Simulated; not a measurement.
# CH3FOS2W at 11 levels of theory: results, times and hardware

CH3FOS2W (SMILES C[O][W]([F])(=[S])=[S]) has 9 atoms, and is taken here as neutral and with spin multiplicity 1. A run at the CCSD(T)/def2-TZVPP level (275 basis functions) needed 5.9 min, on 8 threads of an Arm Neoverse V1. Every run below took under ten minutes.

Neighbour distances include: W–S 2.12 Å, W–F 1.85 Å, W–O 1.83 Å, C–O 1.41 Å. Single points, run with an electronic-structure code. Settings: core potential. Each one ran with 8 threads of an Arm Neoverse V1.

| Method | Basis | Energy (hartree) | Correlation energy (hartree) | HOMO–LUMO gap (eV) | Dipole (D) | Wall time | Notes |
| --- | --- | --- | --- | --- | --- | --- | --- |
| BLYP-D4 | def2-TZVPP (275 functions) | −1078.77395 | – | 2.80 | – | 2.0 s |  |
| revPBE-D4 | def2-TZVPP (275 functions) | −1078.68104 | – | 2.85 | – | 2.1 s |  |
| B97M-V | def2-TZVPP (275 functions) | −1078.53020 | – | 3.22 | – | 9.0 s |  |
| r²SCAN-D4 | def2-TZVPP (275 functions) | −1078.68453 | – | 3.13 | 3.75 | 5.5 s | also forces |
| HSE06-D4 | def2-TZVPP (275 functions) | −1078.25455 | – | 3.85 | – | 3.5 s |  |
| PBE0-D4 | def2-TZVPP (275 functions) | −1078.27898 | – | 4.61 | – | 3.2 s |  |
| r²SCAN0-D4 | def2-TZVPP (275 functions) | −1078.56457 | – | 4.81 | – | 5.5 s |  |
| B2PLYP | def2-TZVPP (275 functions) | −1078.29056 | – | – | – | 6.0 s | 13 frozen orbitals |
| MP2 | def2-QZVPP (482 functions) | −1077.34529 | −1.66717 | – | – | 18 s | 13 frozen orbitals |
| RPA@PBE | def2-TZVPP (275 functions) | −1077.79538 | −2.25154 | – | – | 6.0 s | 13 frozen orbitals |
| CCSD(T) | def2-TZVPP (275 functions) | −1077.21974 | −1.57497 | – | – | 5.9 min | 13 frozen orbitals |

With matching settings and hardware, B2PLYP/def2-TZVPP took about 3.0 times as long as BLYP-D4/def2-TZVPP, RPA@PBE/def2-TZVPP about 3.0 times and CCSD(T)/def2-TZVPP about 180 times. No ratio to BLYP-D4/def2-TZVPP is drawn for r²SCAN-D4/def2-TZVPP or MP2/def2-QZVPP, since the runs differ in settings.

The CCSD(T)/def2-TZVPP run was launched with `dft run in.yaml --threads 8 --pin off --events-out ev --progress --plain --max-ram 18278MiB`.

Times are wall-clock times, each measured once on a host shared with other jobs, which makes it rough. The times of the program are those of a development build of December 2026. Unless noted, its times include a search for a lower state from other starts. The results hold for the settings shown, and need not be converged.
